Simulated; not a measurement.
# The cost of calculations on W17S35F

The system is a supercell of composition W17S35F with a charge of −3 per cell. A run at the HSE06 level (53 atoms, 1×1×1 shifted k mesh) finished in 19 s, on one NVIDIA H100 GPU and 2 threads of an AMD EPYC 7R13 (Zen 3), building on an earlier run. Every run below took under a minute.

Cell: 53 atoms, edges of 9.381, 9.381 and 12.165 Å, angles of 90°, 90° and 120°, 17.49 Å³ per atom. Single points with forces, run with an electronic-structure code. Settings: a 1×1×1 shifted k mesh; no spin polarisation. Each run used one NVIDIA H100 GPU and 2 threads of an AMD EPYC 7R13 (Zen 3).
- PBE (plane waves to 550 eV with PAW (an earlier set)): 5.5 s; gap 0.36 eV, largest force 0.014 eV/Å
- r²SCAN (plane waves to 500 eV with PAW (an earlier set)): 5.9 s; gap 0.42 eV, largest force 0.317 eV/Å
- HSE06 (plane waves to 420 eV with PAW (an earlier set); started from an earlier run; also populations and analysis of states): 19 s; gap 0.77 eV, largest force 0.560 eV/Å

No ratio to PBE is drawn for r²SCAN or HSE06, since the runs differ in settings. At one k point in this cell, the results of HSE06 may be off.

Each time is the wall time of a single run on a shared host, where other jobs can slow it. Other jobs may have used the GPU too. The times of the program are those of a development build of December 2026. Gaps lie between the cell's highest filled and lowest empty level on the k mesh. The 1×1×1 mesh is coarse, and a denser one would cost more. Results belong to these settings; their convergence is not shown here.
